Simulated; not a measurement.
# Timings for C5H4N2O2: r²SCAN, CCSD(T) and more

C5H4N2O2 (SMILES O=Cc1cn[nH]c1C=O) has 13 atoms, and is taken here as neutral and with spin multiplicity 1. A run at the CCSD(T)/def2-SVP level (146 basis functions) took 3.1 min, on 2 threads of an AMD EPYC (Zen 3). Every run below took under five minutes.

Neighbour distances include: C–O 1.21 Å, N–N 1.33 Å, C–N 1.33 to 1.35 Å, C–C 1.41 to 1.47 Å. Single points, computed with an electronic-structure code. Hardware for each run: 2 threads of an AMD EPYC (Zen 3).
- MP2 (def2-TZVPP, 335 functions; 9 frozen orbitals): 55 s; energy −452.05750 hartree, correlation energy −1.63281 hartree
- CCSD(T) (def2-SVP, 146 functions; 9 frozen orbitals): 3.1 min; energy −451.31487 hartree, correlation energy −1.40995 hartree

No ratio is drawn from the two times, since the runs differ in settings.

Another geometry was used too. Neighbour distances include: C–O 1.20 to 1.21 Å, N–N 1.32 Å, C–N 1.32 to 1.35 Å, C–C 1.40 to 1.45 Å. Single point, run with an electronic-structure code. Settings: def2-SVP (146 functions); no search from other starts. r²SCAN-D4 took 5.1 s on 2 threads of an AMD EPYC (Zen 3). Result: energy −452.27871 hartree, HOMO–LUMO gap 2.92 eV.

The CCSD(T)/def2-SVP run was launched with `dft run input.yaml --threads 2 --pin off --max-ram 5220MiB --events-out events.jsonl --progress --plain --runs-dir runs`.

Each time is the wall time of a single run on a host shared with other jobs, which makes it rough. The program was a development build of December 2026, and later builds may differ in speed. Unless noted, its times include a search for a lower state from other starts. Results belong to these settings; their convergence is not shown here.
